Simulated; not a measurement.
The cost of calculations on C7H5FO

C7H5FO has 14 atoms, and is taken here with a charge of +1 and with spin multiplicity 2. A run at the CCSD(T)/def2-TZVPP level (349 basis functions) took 3.1 min, on one NVIDIA H100 GPU and 2 threads of an AMD EPYC 7R13 (Zen 3).

Neighbour distances: C–F 1.35 Å, C–O 1.18 Å, C–C 1.38 to 1.47 Å, C–H 1.08 Å. Single points, computed with an electronic-structure code. Settings: unrestricted. Each one ran with one NVIDIA H100 GPU and 2 threads of an AMD EPYC 7R13 (Zen 3).

Method     Basis                       Energy (hartree)  Correlation energy (hartree)  Wall time  Notes
PBE-D4     def2-TZVPP (349 functions)  −444.15444        –                             34 s
r²SCAN-D4  def2-TZVPP (349 functions)  −444.42738        –                             77 s
B3LYP-D4   def2-TZVPP (349 functions)  −444.67712        –                             27 s
PBE0-D4    def2-TZVPP (349 functions)  −444.16520        –                             22 s
ωB97M-V    def2-TZVPP (349 functions)  −444.50662        –                             42 s
B2PLYP     def2-TZVPP (349 functions)  −444.31535        –                             11 s       9 frozen orbitals
MP2        def2-QZVPP (663 functions)  −443.78741        −1.59849                      53 s       9 frozen orbitals
CCSD(T)    def2-TZVPP (349 functions)  −443.77043        −1.60011                      3.1 min    9 frozen orbitals

No ratio to PBE-D4/def2-TZVPP is drawn for the higher levels, because of different settings or searches for a lower state.

The CCSD(T)/def2-TZVPP run was launched with:
    dft run in.yaml --threads 2 --pin off --events-out ev --progress --plain --max-ram 32768MiB --backend cuda --devices 0, --max-vram 18GiB

Each time is the wall time of a single run on a shared host, where other jobs can slow it. Other jobs may have used the GPU too. The times of the program are those of a development build of December 2026. Unless noted, its times include a search for a lower state from other starts. The results hold for the settings shown, and need not be converged.
